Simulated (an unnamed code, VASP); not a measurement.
# In2AlAs3 at 4 levels of theory: results, times and hardware

The system is a crystal of composition In2AlAs3. A run at the HSE06 level (6 atoms, 6×6×2 k mesh) took 69 s in the unnamed code, on one NVIDIA H100 GPU and 2 threads of an AMD EPYC 7R13 (Zen 3).

Cell: 6 atoms, space group P3m1, edges of 4.216, 4.216 and 10.337 Å, angles of 90°, 90° and 120°, 26.52 Å³ per atom. Single points with forces and stress, run with the unnamed code. Settings: a 6×6×2 k mesh; no spin polarisation.
- PBE (plane waves to 420 eV with PAW; also fields on a grid): 4.0 s on 4 threads of an Arm Neoverse V1; gap 0.21 eV, pressure 2.0 GPa, largest force 0.060 eV/Å
- r²SCAN (plane waves to 500 eV with PAW): 11 s on 2 threads of an Arm Neoverse V1; gap 0.69 eV, pressure 0.0 GPa, largest force 0.001 eV/Å
- HSE06 (plane waves to 420 eV with PAW; also bands on a path): 69 s on one NVIDIA H100 GPU and 2 threads of an AMD EPYC 7R13 (Zen 3); gap 0.96 eV, pressure 0.0 GPa, largest force 0.038 eV/Å
- PBE0 (plane waves to 420 eV with PAW; also bands on a path): 56 s on one NVIDIA H100 GPU and 2 threads of an AMD EPYC 7R13 (Zen 3); gap 1.54 eV, pressure −0.1 GPa, largest force 0.047 eV/Å

No ratio to PBE is drawn for r²SCAN, HSE06 or PBE0, since the runs differ in hardware and settings. From PBE to HSE06 the gap goes from 0.21 to 0.96 eV.

Starting cell: 6 atoms, space group P3m1, edges of 4.265, 4.265 and 10.455 Å, angles of 90°, 90° and 120°, 27.44 Å³ per atom. Relaxation of cell and atoms, run with VASP 6.6.1. Settings: plane waves to 550 eV with PAW (Al, As, In_d); a 6×6×2 k mesh; no spin polarisation; r²SCAN. Result: relaxed volume 26.51 Å³/atom, gap 0.69 eV.

r²SCAN includes a first relaxation with PBE.

Each step of the r²SCAN (VASP) run was launched with `mpirun -np 1 vasp_std > vasp.out`.

Times are wall-clock times, each measured once on a host shared with other jobs, which makes it rough. Other jobs may have used the GPU too. The times of the unnamed code are those of a development build of December 2026. Gaps are read on the k mesh, which can miss the band edges. The results hold for the settings shown, and need not be converged.
